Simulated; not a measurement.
How long does r²SCAN take for TaGaO4?

The system is a periodic cell of composition TaGaO4. A relaxation of cell and atoms at the r²SCAN+rVV10 level (6 atoms, 6×6×6 k mesh) finished in 1.9 min, on 2 threads of an Intel Xeon at 2.7 GHz. Every run below took under five minutes.

Starting cell: 6 atoms, edges of 5.969 Å, angles of 120.1°, 120.1° and 89.8°, 25.02 Å³ per atom. Relaxation of cell and atoms, run with an electronic-structure code. Settings: plane waves to 500 eV with PAW; a 6×6×6 k mesh; no spin polarisation. r²SCAN+rVV10 took 1.9 min on 2 threads of an Intel Xeon at 2.7 GHz. Result: relaxed volume 24.87 Å³/atom, gap 5.29 eV.

Starting cell: 6 atoms, space group I-4, edges of 4.606 Å, angles of 122.7°, 122.7° and 85.4°, 11.02 Å³ per atom. Relaxation of cell and atoms, run with an electronic-structure code. Settings: plane waves to 420 eV with PAW; a 6×6×6 k mesh; no spin polarisation. PBEsol took 4.2 min on 2 threads of an Intel Xeon at 2.7 GHz. Result: relaxed volume 25.02 Å³/atom, gap 4.89 eV.

The r²SCAN+rVV10 run was launched with:
    dft run input.yaml --threads 2 --pin off --max-ram 2211MiB --backend cpu --events-out ev --progress --plain --runs-dir out

Each time is the wall time of a single run on a shared host, where other jobs can slow it. The program was a development build of December 2026, and later builds may differ in speed. Gaps are read on the k mesh, which can miss the band edges. The results hold for the settings shown, and need not be converged.
